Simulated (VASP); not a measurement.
# LaOsRu2Si2 at 2 levels of theory: results, times and hardware

The system is a crystal of composition LaOsRu2Si2. A run at the PBE0 level (6 atoms, 3×3×2 k mesh) took 29 min in VASP, with 1 MPI rank on an AMD EPYC (Zen 5).

Starting cell: 6 atoms, space group P4/mmm, edges of 4.366, 4.366 and 5.871 Å, angles of 90°, 18.65 Å³ per atom. Relaxation of cell and atoms, computed with VASP 6.6.1. Settings: plane waves to 600 eV with PAW (La, Os, Ru_pv, Si); a 4×4×3 k mesh; no spin polarisation. PBE took 14 min with 1 MPI rank on an Intel Xeon Platinum 8259CL (Cascade Lake). Result: relaxed volume 20.42 Å³/atom, no gap.

The cell is the same as at the start above. Single point with forces and stress, run with VASP 6.6.1. Settings: plane waves to 520 eV with PAW (La, Os, Ru_pv, Si); a 3×3×2 k mesh; no spin polarisation. PBE0 took 29 min with 1 MPI rank on an AMD EPYC (Zen 5). Result: no gap, pressure 16.1 GPa, largest force 0.525 eV/Å.

The forces show that the atoms are well away from equilibrium. The time of PBE0 includes a first step with PBE, which took 23 s.

Each step of the PBE0 run was launched with `mpirun -np 1 vasp_std > vasp.out`.

Times are wall-clock times, each measured once on a host shared with other jobs, which makes it rough. The 3×3×2 mesh is coarse, and a denser one would cost more. Results belong to these settings; their convergence is not shown here.
